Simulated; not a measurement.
# How long does CCSDT(Q) take for C2F?

C2F has 3 atoms, and is taken here as neutral and with spin multiplicity 6, which need not be its ground state. A run at the CCSDT(Q)/cc-pVTZ level (90 basis functions) took 51 s, on one NVIDIA H100 GPU and 2 threads of an AMD EPYC 7R13 (Zen 3). Every run below took under a minute.

Neighbour distances: C–F 1.29 Å, C–C 1.44 Å. Single points, computed with an electronic-structure code.

| Method | Basis | Energy (hartree) | Correlation energy (hartree) | Dipole (D) | Wall time | Hardware | Notes |
| --- | --- | --- | --- | --- | --- | --- | --- |
| PBE | cc-pVTZ (90 functions) | −175.47393 | – | – | 3.2 s | 1 × NVIDIA H100 + 2 threads, AMD EPYC 7R13 (Zen 3) | unrestricted |
| r²SCAN | cc-pVTZ (90 functions) | −175.60487 | – | 0.47 | 2.6 s | 1 × NVIDIA H100 + 2 threads, AMD EPYC 7R13 (Zen 3) | unrestricted; also forces |
| HF | cc-pVTZ (90 functions) | −174.91859 | – | – | 0.42 s | 1 thread, AMD EPYC 7R13 (Zen 3) | unrestricted |
| B3LYP | cc-pVTZ (90 functions) | −175.66068 | – | – | 3.0 s | 1 × NVIDIA H100 + 2 threads, AMD EPYC 7R13 (Zen 3) | unrestricted |
| PBE0 | cc-pVTZ (90 functions) | −175.48665 | – | 0.48 | 2.7 s | 1 × NVIDIA H100 + 2 threads, AMD EPYC 7R13 (Zen 3) | unrestricted; also forces |
| r²SCANh | cc-pVTZ (90 functions) | −175.59768 | – | – | 4.9 s | 1 × NVIDIA H100 + 2 threads, AMD EPYC 7R13 (Zen 3) | unrestricted |
| B2PLYP | cc-pVTZ (90 functions) | −175.54474 | – | – | 4.3 s | 1 × NVIDIA H100 + 2 threads, AMD EPYC 7R13 (Zen 3) | 3 frozen orbitals; unrestricted |
| MP2 | cc-pVDZ (42 functions) | −175.17688 | −0.31515 | – | 0.27 s | 1 thread, Arm Neoverse V1 | no frozen orbitals; restricted open-shell |
| RPA@PBE | cc-pVTZ (90 functions) | −175.57112 | −0.68837 | – | 6.5 s | 1 × NVIDIA H100 + 2 threads, AMD EPYC 7R13 (Zen 3) | 3 frozen orbitals; unrestricted |
| CCSD(T) | cc-pVTZ (90 functions) | −175.35564 | −0.43704 | – | 9.0 s | 1 × NVIDIA H100 + 2 threads, AMD EPYC 7R13 (Zen 3) | 3 frozen orbitals; unrestricted; also forces |
| CCSD(T) | def2-QZVPP (171 functions) | −175.40489 | −0.46990 | – | 20 s | 4 threads, Arm Neoverse V1 | 3 frozen orbitals; unrestricted |
| CCSDT(Q) | cc-pVTZ (90 functions) | −175.35700 | −0.43840 | – | 51 s | 1 × NVIDIA H100 + 2 threads, AMD EPYC 7R13 (Zen 3) | 3 frozen orbitals; unrestricted |

No ratio to PBE/cc-pVTZ is drawn for the higher levels, because of different hardware or settings or searches for a lower state. CCSDT(Q)/cc-pVTZ lies 1.36 millihartree below CCSD(T)/cc-pVTZ.

The CCSDT(Q)/cc-pVTZ run was launched with `dft run in.yaml --threads 2 --pin off --events-out ev --progress --plain --max-ram 24576MiB --backend cuda --devices 0, --max-vram 18GiB`.

Each time is the wall time of a single run on a shared host, where other jobs can slow it. Other jobs may have used the GPU too. The times of the program are those of a development build of December 2026. Unless noted, its times include a search for a lower state from other starts. Results belong to these settings; their convergence is not shown here.
